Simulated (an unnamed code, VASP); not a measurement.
# K3LuP2 at 2 levels of theory: results, times and hardware

The system is a crystal of composition K3LuP2. A relaxation of cell and atoms at the r²SCAN+rVV10 level (6 atoms, 6×6×2 k mesh) finished in 4.3 h in VASP, with 1 MPI rank on an Intel Xeon.

Starting cell: 6 atoms, space group P4/mmm, edges of 4.472, 4.472 and 10.780 Å, angles of 90°, 35.93 Å³ per atom. Relaxation of cell and atoms, computed with VASP 6.6.1. Settings: plane waves to 660 eV with PAW (K_sv, Lu, P); a 6×6×2 k mesh; no spin polarisation. r²SCAN+rVV10 took 4.3 h with 1 MPI rank on an Intel Xeon. Result: relaxed volume 36.59 Å³/atom, no gap.

The time of r²SCAN+rVV10 includes a first relaxation with PBE, which took 1.8 h.

Starting cell: 6 atoms, space group P1, edges of 4.411, 4.417 and 10.499 Å, angles of 90.3°, 90.3° and 90.5°, 34.09 Å³ per atom. Relaxation of cell and atoms, run with the unnamed code. Settings: plane waves to 420 eV with PAW; a 4×4×2 k mesh; no spin polarisation; PBEsol on 2 threads of an Arm Neoverse V1. Result: relaxed volume 32.69 Å³/atom, no gap.

Each step of the r²SCAN+rVV10 run was launched with `mpirun -np 1 vasp_std > vasp.out`.

Each time is the wall time of a single run on a host shared with other jobs, which makes it rough. The unnamed code was a development build of December 2026. The results hold for the settings shown, and need not be converged.
